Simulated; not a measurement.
# The cost of calculations on C2H5OSi

C2H5OSi has 9 atoms, and is taken here with a charge of +1 and with spin multiplicity 1. A run at the CCSD(T)/def2-TZVPP level (205 basis functions) took 64 s, on 2 threads of an Arm Neoverse V2.

Neighbour distances include: Si–O 1.84 Å, Si–C 1.78 Å, C–C 1.21 Å, Si–H 1.47 Å. Single points, computed with an electronic-structure code. Settings: def2-TZVPP (205 functions). Hardware for each run: 2 threads of an Arm Neoverse V2.
- PBE-D4: 1.9 s; energy −443.35533 hartree
- r²SCAN-D4: 4.4 s; energy −443.57809 hartree
- B3LYP-D4: 2.8 s; energy −443.72668 hartree
- PBE0-D4: 2.6 s; energy −443.39062 hartree, HOMO–LUMO gap 6.72 eV
- ωB97M-V: 8.5 s; energy −443.61172 hartree
- CCSD(T) (8 frozen orbitals): 64 s; energy −442.94905 hartree, correlation energy −0.71319 hartree

With matching settings and hardware, r²SCAN-D4 took about 2.3 times as long as PBE-D4, ωB97M-V about 4.5 times and CCSD(T) about 33 times.

The CCSD(T) run was launched with `dft run in.yaml --threads 2 --pin off --events-out ev --progress --plain --max-ram 4352MiB`.

Times are wall-clock times, each measured once on a shared host, where other jobs can slow it. The times of the program are those of a development build of December 2026. Unless noted, its times include a search for a lower state from other starts. The results hold for the settings shown, and need not be converged.
